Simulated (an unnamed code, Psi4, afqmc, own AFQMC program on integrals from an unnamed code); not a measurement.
CuCl at 18 levels of theory: results, times and hardware

CuCl has 2 atoms, and is taken here as neutral and with spin multiplicity 3, which need not be its ground state. A run at the CCSDT(Q)/def2-TZVP level (82 basis functions) needed 28 s in the unnamed code, on one NVIDIA H100 GPU and 1 thread of an AMD EPYC 7R13 (Zen 3).

Neighbour distances: Cu–Cl 2.14 Å. Single points, run with the unnamed code.

Method    Basis                       Energy (hartree)  Correlation energy (hartree)  Wall time  Hardware                                            Notes
BLYP      def2-QZVPP (170 functions)  −2100.84917       –                             8.5 s      1 × NVIDIA H100 + 2 threads, AMD EPYC 7R13 (Zen 3)  unrestricted
PBE       def2-QZVPP (170 functions)  −2100.31689       –                             19 s       1 × NVIDIA H100 + 2 threads, AMD EPYC 7R13 (Zen 3)  unrestricted
B97M-V    def2-QZVPP (170 functions)  −2100.28277       –                             9.5 s      1 × NVIDIA H100 + 2 threads, AMD EPYC 7R13 (Zen 3)  unrestricted
r²SCAN    def2-QZVPP (170 functions)  −2100.70509       –                             20 s       1 × NVIDIA H100 + 2 threads, AMD EPYC 7R13 (Zen 3)  unrestricted
HF        def2-QZVPP (170 functions)  −2098.53791       –                             34 s       1 thread, AMD EPYC 7R13 (Zen 3)                     unrestricted
B3LYP     def2-QZVPP (170 functions)  −2100.81065       –                             4.0 s      1 × NVIDIA H100 + 2 threads, AMD EPYC 7R13 (Zen 3)  unrestricted
PBE0      def2-QZVPP (170 functions)  −2100.34988       –                             2.4 s      1 × NVIDIA H100 + 2 threads, AMD EPYC 7R13 (Zen 3)  unrestricted
ωB97M-V   def2-QZVPP (170 functions)  −2100.62479       –                             6.5 s      1 × NVIDIA H100 + 2 threads, AMD EPYC 7R13 (Zen 3)  unrestricted
B2PLYP    def2-QZVPP (170 functions)  −2100.33717       –                             8.0 s      1 × NVIDIA H100 + 2 threads, AMD EPYC 7R13 (Zen 3)  14 frozen orbitals; unrestricted
MP2       cc-pVDZ (61 functions)      −2098.98934       −0.47824                      21 s       1 thread, Arm Neoverse V1                           14 frozen orbitals; restricted open-shell
CCSD(T)   def2-QZVPP (170 functions)  −2099.17159       −0.63366                      55 s       1 × NVIDIA H100 + 2 threads, AMD EPYC 7R13 (Zen 3)  14 frozen orbitals; unrestricted
CCSDT(Q)  def2-TZVP (82 functions)    −2098.99174       −0.51634                      28 s       1 × NVIDIA H100 + 1 thread, AMD EPYC 7R13 (Zen 3)   14 frozen orbitals; unrestricted

No ratio to PBE/def2-QZVPP is drawn for the higher levels, because of different hardware or settings or searches for a lower state.

The geometry is the same as above. Single points, run with afqmc (an in-house AFQMC program). Settings: unrestricted; 18 correlated electrons; integrals made beforehand.

Method    Basis                     Energy (hartree)  Notes
AFQMC/HF  def2-SVP (49 functions)   −2098.44502       phaseless, with the HF trial state; statistical error 2.27 millihartree
AFQMC/HF  def2-TZVP (82 functions)  −2098.99213       phaseless, with the HF trial state; statistical error 1.26 millihartree

Another geometry was used too. Neighbour distances: Cu–Cl 2.08 Å. Single points, run with the unnamed code. Settings: STO-3G (27 functions); unrestricted. Each one ran with 1 thread of an Arm Neoverse V1.

Method   Energy (hartree)  Correlation energy (hartree)  Wall time  Notes
SVWN5    −2072.37291       –                             14 s
RPA@PBE  −2075.29398       −0.19869                      51 s       10 frozen orbitals

No cost ratio is given, because of searches for a lower state. ⟨S²⟩ of the unrestricted determinant reaches 2.15, against 2.00 for a pure spin state.

The geometry is the same as just above. Single points, computed with Psi4 1.11. Settings: cc-pVTZ (102 functions); unrestricted.

Method  Energy (hartree)  Correlation energy (hartree)  Dipole (D)  Notes
HSE06   −2100.36186       –                             0.95
B2PLYP  −2100.42574       –                             –           10 frozen orbitals; density fitting for correlation
MP3     −2099.39669       −0.87544                      –           10 frozen orbitals
CCSD    −2099.43969       −0.91844                      –           10 frozen orbitals

No ratio to HSE06 is drawn for B2PLYP, MP3 or CCSD, since the runs differ in hardware and settings. The T1 diagnostic reaches 0.051, so coupled cluster is less dependable here than usual.

The CCSDT(Q)/def2-TZVP run was launched with:
    dft run in.yaml --threads 1 --pin off --events-out ev --progress --plain --max-ram 15360MiB --backend cuda --devices 0, --max-vram 18GiB

Each time is the wall time of a single run on a shared host, where other jobs can slow it. Other jobs may have used the GPU too. The times of the unnamed code are those of a development build of December 2026. Unless noted, its times include a search for a lower state from other starts. Results belong to these settings; their convergence is not shown here.
